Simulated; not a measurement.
# Ba7Zr8O24: results and run times by method

The system is a supercell of composition Ba7Zr8O24 with a charge of −2 per cell. A run at the HSE06 level (39 atoms, 1×1×1 shifted k mesh) took 7.2 s, on one NVIDIA GB200 GPU and 8 threads of an Arm Neoverse V2. Every run below took under ten seconds.

Cell: 39 atoms, edges of 8.362 Å, angles of 90°, 14.99 Å³ per atom. Single point with forces, populations and analysis of states, computed with an electronic-structure code. Settings: plane waves to 420 eV with PAW; a 1×1×1 shifted k mesh; no spin polarisation; symmetry off. HSE06 took 7.2 s on one NVIDIA GB200 GPU and 8 threads of an Arm Neoverse V2. Result: gap 5.61 eV, largest force 0.065 eV/Å.

Starting cell: 39 atoms, edges of 8.362 Å, angles of 90°, 14.99 Å³ per atom. Its atoms' positions may differ from those above. Relaxation of the atoms, run with an electronic-structure code. Further output: populations. Settings: plane waves to 420 eV with PAW; a 1×1×1 shifted k mesh; no spin polarisation; symmetry off. PBEsol took 2.8 s on one NVIDIA GB200 GPU and 8 threads of an Arm Neoverse V2. Result: gap 4.00 eV.

The HSE06 run was launched with `dft run in.yaml --threads 8 --pin off --max-ram 118750MiB --runs-dir r --events-out ev --progress --plain --backend cuda --devices 0, --max-vram 170GiB`.

Times are wall-clock times, each measured once on a host shared with other jobs, which makes it rough. Other jobs may have used the GPU too. The times of the program are those of a development build of December 2026. Gaps lie between the cell's highest filled and lowest empty level on the k mesh. The 1×1×1 mesh is coarse, and a denser one would cost more. The results hold for the settings shown, and need not be converged.
